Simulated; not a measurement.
# C4H4BrF3O at 3 levels of theory: results, times and hardware

C4H4BrF3O (SMILES FC(F)(F)C1OCC1Br) has 13 atoms, and is taken here as neutral and with spin multiplicity 1. A run at the CCSD(T)/def2-SVP level (164 basis functions) took 4.7 min, on 2 threads of an Arm Neoverse V1.

Neighbour distances include: C–Br 1.94 Å, C–F 1.35 Å, C–O 1.43 to 1.45 Å, C–C 1.53 to 1.54 Å. Single points, computed with an electronic-structure code. Each run used 2 threads of an Arm Neoverse V1.

| Method | Basis | Energy (hartree) | Correlation energy (hartree) | Wall time | Notes |
| --- | --- | --- | --- | --- | --- |
| MP2 | def2-TZVPP (352 functions) | −3101.48454 | −1.89994 | 36 s | 17 frozen orbitals |
| CCSD(T) | def2-SVP (164 functions) | −3100.20566 | −1.57548 | 4.7 min | 17 frozen orbitals |

No cost ratio is given, since the runs differ in settings.

Another geometry was used too. Neighbour distances include: C–Br 1.93 Å, C–F 1.33 to 1.34 Å, C–O 1.42 to 1.43 Å, C–C 1.53 Å. Single point, computed with an electronic-structure code. Settings: def2-SVP (164 functions); no search from other starts. r²SCAN-D4 took 6.0 s on 2 threads of an Arm Neoverse V1. Result: energy −3102.74349 hartree, HOMO–LUMO gap 5.71 eV.

The CCSD(T)/def2-SVP run was launched with `dft run input.yaml --threads 2 --pin off --max-ram 5220MiB --events-out events.jsonl --progress --plain --runs-dir runs`.

Times are wall-clock times, each measured once on a shared host, where other jobs can slow it. The program was a development build of December 2026, and later builds may differ in speed. Unless noted, its times include a search for a lower state from other starts. The results hold for the settings shown, and need not be converged.
